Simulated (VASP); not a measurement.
# Timings for Rb3Ag: LDA, r²SCAN and more

The system is a crystal of composition Rb3Ag. A relaxation of cell and atoms at the r²SCAN level (4 atoms, 8×8×8 k mesh) took 25 min in VASP, with 1 MPI rank on an Intel Xeon.

Starting cell: 4 atoms, space group Pm-3m, edges of 6.136 Å, angles of 90°, 57.76 Å³ per atom. Relaxations of cell and atoms, computed with VASP 6.6.1. Settings: no spin polarisation.
- LDA (plane waves to 500 eV with PAW (Ag, Rb_sv); 3×3×3 mesh): 62 s with 1 MPI rank on an AMD EPYC (Zen 5); relaxed volume 46.63 Å³/atom, gap 0.36 eV
- PBEsol (plane waves to 500 eV with PAW (Ag, Rb_sv); 3×3×3 mesh): 55 s with 1 MPI rank on an AMD EPYC (Zen 5); relaxed volume 53.37 Å³/atom, gap 0.33 eV
- r²SCAN (plane waves to 600 eV with PAW (Ag, Rb_sv); 8×8×8 mesh): 25 min with 1 MPI rank on an Intel Xeon; relaxed volume 55.74 Å³/atom, no gap

No ratio to LDA is drawn for r²SCAN, since the runs differ in hardware and settings. The time of r²SCAN includes a first step with PBE, which took 2.0 min.

Each step of the r²SCAN run was launched with `mpirun -np 1 vasp_std > vasp.out`.

Each time is the wall time of a single run on a host shared with other jobs, which makes it rough. Gaps are read on the k mesh, which can miss the band edges. The results hold for the settings shown, and need not be converged.
